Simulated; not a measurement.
The cost of calculations on GeSiCl

GeSiCl has 3 atoms, and is taken here as neutral and with spin multiplicity 2. A run at the CCSDT(Q)/cc-pVDZ level (63 basis functions) finished in 2.6 min, on 1 thread of an Arm Neoverse V2. Every run below took under five minutes.

Neighbour distances: Ge–Si 2.39 Å, Si–Cl 2.08 Å. Single points, computed with an electronic-structure code. Each run used 1 thread of an Arm Neoverse V2.

Method                Basis                   Energy (hartree)  Correlation energy (hartree)  Wall time  Notes
LDA                   cc-pVDZ (63 functions)  −2820.82805       –                             9.0 s      unrestricted
PBE                   cc-pVDZ (63 functions)  −2825.98642       –                             30 s       unrestricted
r²SCAN                cc-pVDZ (63 functions)  −2826.56214       –                             75 s       unrestricted
HF                    cc-pVDZ (63 functions)  −2823.75214       –                             16 s       unrestricted
B3LYP                 cc-pVDZ (63 functions)  −2826.70863       –                             26 s       unrestricted
PBE0                  cc-pVDZ (63 functions)  −2826.09749       –                             27 s       unrestricted
ωB97M-V               cc-pVDZ (63 functions)  −2826.47830       –                             2.1 min    unrestricted
B2PLYP                cc-pVDZ (63 functions)  −2825.93988       –                             40 s       24 frozen orbitals; unrestricted
RPA@PBE               cc-pVDZ (63 functions)  −2824.18389       −0.47401                      30 s       24 frozen orbitals; unrestricted
FIC-NEVPT4(SD)(15,9)  STO-3G (36 functions)   −2791.92424       –                             3.6 s      frozen core; restricted open-shell
CCSD(T)               cc-pVDZ (63 functions)  −2824.07436       −0.33619                      19 s       19 frozen orbitals; restricted open-shell
CCSDT(Q)              cc-pVDZ (63 functions)  −2824.06022       −0.32206                      2.6 min    24 frozen orbitals; restricted open-shell

No ratio to PBE/cc-pVDZ is drawn for the higher levels, because of different settings or searches for a lower state. ⟨S²⟩ of the unrestricted determinant reaches 1.68, against 0.75 for a pure spin state. The T1 diagnostic reaches 0.055, so coupled cluster is less dependable here than usual.

The CCSDT(Q)/cc-pVDZ run was launched with:
    dft run in.yaml --threads 1 --pin off --events-out ev --progress --plain --max-ram 2393MiB

Each time is the wall time of a single run on a host shared with other jobs, which makes it rough. The program was a development build of December 2026, and later builds may differ in speed. Unless noted, its times include a search for a lower state from other starts. The results hold for the settings shown, and need not be converged.
